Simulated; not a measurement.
# How long does CCSD(T) take for C4H7BN2?

C4H7BN2 (SMILES NC1=CC(N)=CB1) has 14 atoms, and is taken here as neutral and with spin multiplicity 1. A run at the CCSD(T)/def2-SVP level (133 basis functions) needed 11 s, on 2 threads of an Intel Xeon 6975P-C (Granite Rapids). Every run below took under a minute.

Neighbour distances include: C–N 1.34 to 1.35 Å, C–C 1.37 to 1.46 Å, B–C 1.48 to 1.64 Å, N–H 1.01 Å. Single points, computed with an electronic-structure code. Hardware for each run: 2 threads of an Intel Xeon 6975P-C (Granite Rapids).
- MP2 (def2-TZVPP, 315 functions; 7 frozen orbitals): 8.1 s; energy −290.34969 hartree, correlation energy −1.13862 hartree
- CCSD(T) (def2-SVP, 133 functions; 7 frozen orbitals): 11 s; energy −289.90678 hartree, correlation energy −1.01890 hartree

No ratio is drawn from the two times, since the runs differ in settings.

Another geometry was used too. Neighbour distances include: C–N 1.35 Å, C–C 1.35 to 1.46 Å, B–C 1.49 to 1.63 Å, N–H 1.00 to 1.01 Å. Single point, run with an electronic-structure code. Settings: def2-SVP (133 functions); no search from other starts. r²SCAN-D4 took 1.4 s on 2 threads of an Intel Xeon 6975P-C (Granite Rapids). Result: energy −290.58168 hartree, HOMO–LUMO gap 1.90 eV.

The CCSD(T)/def2-SVP run was launched with `dft run input.yaml --threads 2 --pin off --max-ram 5220MiB --events-out events.jsonl --progress --plain --runs-dir runs`.

Each time is the wall time of a single run on a host shared with other jobs, which makes it rough. The program was a development build of December 2026, and later builds may differ in speed. Unless noted, its times include a search for a lower state from other starts. The results hold for the settings shown, and need not be converged.
